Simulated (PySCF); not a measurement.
# The cost of calculations on C5H7

C5H7 (SMILES C#C[C+](C)C) has 12 atoms, and is taken here with a charge of +1 and with spin multiplicity 1. A TDDFT calculation at the PBE0/def2-SVPD level (156 basis functions) needed 11 s in PySCF, on 1 thread of an Arm Neoverse V1. Every run below took under a minute.

Neighbour distances: C–C 1.21 to 1.45 Å, C–H 1.06 to 1.10 Å. TDDFT calculations with polarisability, computed with PySCF 2.14.0 (with in-house routines). Settings: density fitting.

| Method | Basis | Lowest singlet excitation (eV) | HOMO–LUMO gap (eV) | Wall time | Hardware | Notes |
| --- | --- | --- | --- | --- | --- | --- |
| KT3 | aug-cc-pVDZ (178 functions) | 2.89 | 2.83 | 22 s | 1 thread, AMD EPYC 7B13 (Zen 3) | 1 singlet |
| PBE0 | def2-SVPD (156 functions) | 3.02 | 4.92 | 11 s | 1 thread, Arm Neoverse V1 | 6 singlets and 2 triplets |

No cost ratio is given, since the runs differ in hardware and settings.

Each time is the wall time of a single run on a shared host, where other jobs can slow it. Results belong to these settings; their convergence is not shown here.
